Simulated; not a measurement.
What PBE and CCSD(T) cost for AlNH4

AlNH4 has 6 atoms, and is taken here as neutral and with spin multiplicity 1. A run at the CCSD(T)/def2-TZVPP level (129 basis functions) needed 4.1 s, on 2 threads of an Intel Xeon Platinum 8488C (Sapphire Rapids). Every run below took under ten seconds.

Neighbour distances: Al–N 1.66 Å, Al–H 1.57 Å, N–H 1.01 Å, H–H 0.76 Å. No bond of normal length joins AlNH2 and H2, which come within 2.16 Å. Single points, computed with an electronic-structure code. Each one ran with 2 threads of an Intel Xeon Platinum 8488C (Sapphire Rapids).

Method     Basis                       Energy (hartree)  Correlation energy (hartree)  HOMO–LUMO gap (eV)  Wall time  Notes
BLYP-D4    def2-TZVPP (129 functions)  −299.52879        –                             –                   0.65 s
PBE-D4     def2-TZVPP (129 functions)  −299.32714        –                             –                   0.55 s
B97M-V     def2-TZVPP (129 functions)  −299.46333        –                             –                   2.4 s
r²SCAN-D4  def2-TZVPP (129 functions)  −299.47167        –                             –                   1.1 s
HF         STO-3G (18 functions)       −294.88411        –                             –                   0.10 s
B3LYP-D4   def2-TZVPP (129 functions)  −299.56779        –                             –                   0.80 s
PBE0-D4    def2-TZVPP (129 functions)  −299.34599        –                             5.31                0.65 s
ωB97M-V    def2-TZVPP (129 functions)  −299.48032        –                             –                   2.5 s
PBE-QIDH   def2-TZVPP (129 functions)  −299.24757        –                             –                   1.5 s      6 frozen orbitals
MP2        def2-QZVPP (247 functions)  −298.98831        −0.35421                      –                   4.1 s      6 frozen orbitals
RPA@PBE    def2-TZVPP (129 functions)  −299.16248        −0.56907                      –                   1.6 s      6 frozen orbitals
CCSD(T)    def2-TZVPP (129 functions)  −298.98649        −0.36340                      –                   4.1 s      6 frozen orbitals

On like hardware and at like settings, PBE-QIDH/def2-TZVPP took about 0.62 times as long as B97M-V/def2-TZVPP, RPA@PBE/def2-TZVPP about 0.68 times and CCSD(T)/def2-TZVPP about 1.7 times. A ratio under one can come from fewer iterations or a quieter host. No ratio to B97M-V/def2-TZVPP is drawn for B3LYP-D4/def2-TZVPP, PBE0-D4/def2-TZVPP or MP2/def2-QZVPP, because of different settings or a very short run.

The CCSD(T)/def2-TZVPP run was launched with:
    dft run in.yaml --threads 2 --pin off --events-out ev --progress --plain --max-ram 4352MiB

Times are wall-clock times, each measured once on a shared host, where other jobs can slow it. The times of the program are those of a development build of December 2026. Unless noted, its times include a search for a lower state from other starts. Results belong to these settings; their convergence is not shown here.
